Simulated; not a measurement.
# The cost of calculations on Mo2B2

Mo2B2 has 4 atoms, and is taken here as neutral and with spin multiplicity 1. A run at the PBE0-D4/def2-TZVP level (142 basis functions) finished in 3.0 s, on 4 threads of an Arm Neoverse V1, building on an earlier run. Every run below took under ten seconds.

Neighbour distances: Mo–Mo 2.16 Å, Mo–B 2.06 to 2.07 Å, B–B 1.63 Å. Single points, run with an electronic-structure code. Settings: def2-TZVP (142 functions); no search from other starts; core potential; started from an earlier run. Hardware for each run: 4 threads of an Arm Neoverse V1.
- LDA: 0.80 s; energy −185.18725 hartree, HOMO–LUMO gap 0.50 eV
- PBE-D4 (also forces): 1.7 s; energy −185.95046 hartree, HOMO–LUMO gap 0.48 eV, dipole 2.37 D
- r²SCAN-D4: 3.2 s; energy −185.97212 hartree, HOMO–LUMO gap 0.58 eV
- CAM-B3LYP-D4: 5.5 s; energy −185.72986 hartree, HOMO–LUMO gap 3.71 eV
- PBE0-D4: 3.0 s; energy −185.82296 hartree, HOMO–LUMO gap 1.79 eV

No ratio to PBE-D4 is drawn for r²SCAN-D4, CAM-B3LYP-D4 or PBE0-D4, since the runs differ in settings.

The PBE0-D4 run was launched with `dft run in.yaml --threads 4 --pin off --events-out ev --progress --plain --max-ram 3916MiB`.

Times are wall-clock times, each measured once on a host shared with other jobs, which makes it rough. The program was a development build of December 2026, and later builds may differ in speed. The results hold for the settings shown, and need not be converged.
